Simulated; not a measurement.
# The cost of calculations on C2H7CdNO

C2H7CdNO (SMILES C[N](C)[Cd][OH]) has 12 atoms, and is taken here as neutral and with spin multiplicity 1. A run at the CCSD(T)/def2-TZVPP level (278 basis functions) needed 10 min, on 4 threads of an Arm Neoverse V2.

Neighbour distances include: Cd–O 1.96 Å, Cd–N 2.00 Å, C–N 1.44 Å, O–H 0.96 Å. Single points, run with an electronic-structure code. Settings: core potential. Each run used 4 threads of an Arm Neoverse V2.

| Method | Basis | Energy (hartree) | Correlation energy (hartree) | HOMO–LUMO gap (eV) | Dipole (D) | Wall time | Notes |
| --- | --- | --- | --- | --- | --- | --- | --- |
| LDA | def2-TZVPP (278 functions) | −376.20074 | – | 2.71 | – | 1.4 s |  |
| revPBE-D4 | def2-TZVPP (278 functions) | −378.24666 | – | 2.80 | – | 2.1 s |  |
| B97M-V | def2-TZVPP (278 functions) | −378.19479 | – | 3.09 | – | 11 s |  |
| r²SCAN-D4 | def2-TZVPP (278 functions) | −378.17583 | – | 3.21 | 1.97 | 5.5 s | also forces |
| HSE06-D4 | def2-TZVPP (278 functions) | −377.97597 | – | 4.05 | – | 3.4 s |  |
| LC-ωPBE | def2-TZVPP (278 functions) | −378.12983 | – | 9.52 | – | 2.9 s |  |
| PBE0-D4 | def2-TZVPP (278 functions) | −377.98862 | – | 4.81 | – | 3.1 s |  |
| PBE-QIDH | def2-TZVPP (278 functions) | −377.90880 | – | – | – | 7.0 s | 4 frozen orbitals |
| MP2 | def2-QZVPP (526 functions) | −377.73181 | −1.68038 | – | – | 27 s | 4 frozen orbitals |
| RPA@PBE | def2-TZVPP (278 functions) | −378.23170 | −2.26644 | – | – | 7.5 s | 4 frozen orbitals |
| CCSD(T) | def2-TZVPP (278 functions) | −377.62323 | −1.58665 | – | – | 10 min | 4 frozen orbitals |

With matching settings and hardware, PBE-QIDH/def2-TZVPP took about 5.0 times as long as LDA/def2-TZVPP, RPA@PBE/def2-TZVPP about 5.4 times and CCSD(T)/def2-TZVPP about 430 times. No ratio to LDA/def2-TZVPP is drawn for r²SCAN-D4/def2-TZVPP or MP2/def2-QZVPP, since the runs differ in settings.

The CCSD(T)/def2-TZVPP run was launched with `dft run in.yaml --threads 4 --pin off --events-out ev --progress --plain --max-ram 11315MiB`.

Each time is the wall time of a single run on a shared host, where other jobs can slow it. The program was a development build of December 2026, and later builds may differ in speed. Unless noted, its times include a search for a lower state from other starts. Results belong to these settings; their convergence is not shown here.
